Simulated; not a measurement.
# The cost of calculations on B2Si2H6

B2Si2H6 (SMILES [SiH3]B1B[SiH2]1) has 10 atoms, and is taken here as neutral and with spin multiplicity 1. A run at the CCSD(T)/def2-TZVPP level (230 basis functions) needed 2.2 min, on 2 threads of an Arm Neoverse N1. Every run below took under five minutes.

Neighbour distances: B–Si 1.92 to 2.15 Å, B–B 1.49 Å, Si–H 1.48 to 1.49 Å, B–H 1.18 Å. Single points, run with an electronic-structure code. Hardware for each run: 2 threads of an Arm Neoverse N1.

| Method | Basis | Energy (hartree) | Correlation energy (hartree) | HOMO–LUMO gap (eV) | Dipole (D) | Wall time | Notes |
| --- | --- | --- | --- | --- | --- | --- | --- |
| LDA | def2-TZVPP (230 functions) | −629.29432 | – | 3.29 | – | 2.7 s |  |
| BLYP-D4 | def2-TZVPP (230 functions) | −632.20375 | – | 3.30 | – | 5.5 s |  |
| B97M-V | def2-TZVPP (230 functions) | −632.11024 | – | 3.68 | – | 25 s |  |
| r²SCAN-D4 | def2-TZVPP (230 functions) | −632.14053 | – | 3.68 | 1.67 | 13 s | also forces |
| HSE06-D4 | def2-TZVPP (230 functions) | −631.89511 | – | 4.24 | – | 7.5 s |  |
| PBE0-D4 | def2-TZVPP (230 functions) | −631.91295 | – | 5.00 | – | 7.0 s |  |
| r²SCAN0-D4 | def2-TZVPP (230 functions) | −632.12859 | – | 5.20 | – | 12 s |  |
| B2PLYP | def2-TZVPP (230 functions) | −631.92429 | – | – | – | 13 s | 12 frozen orbitals |
| MP2 | def2-QZVPP (434 functions) | −631.15767 | −0.48973 | – | – | 47 s | 12 frozen orbitals |
| RPA@PBE | def2-TZVPP (230 functions) | −631.47242 | −0.87497 | – | – | 12 s | 12 frozen orbitals |
| CCSD(T) | def2-TZVPP (230 functions) | −631.18658 | −0.53834 | – | – | 2.2 min | 12 frozen orbitals |

With matching settings and hardware, B2PLYP/def2-TZVPP took about 4.8 times as long as LDA/def2-TZVPP, RPA@PBE/def2-TZVPP about 4.2 times and CCSD(T)/def2-TZVPP about 48 times. No ratio to LDA/def2-TZVPP is drawn for r²SCAN-D4/def2-TZVPP or MP2/def2-QZVPP, since the runs differ in settings.

The CCSD(T)/def2-TZVPP run was launched with `dft run in.yaml --threads 2 --pin off --events-out ev --progress --plain --max-ram 4352MiB`.

Each time is the wall time of a single run on a host shared with other jobs, which makes it rough. The times of the program are those of a development build of December 2026. Unless noted, its times include a search for a lower state from other starts. The results hold for the settings shown, and need not be converged.
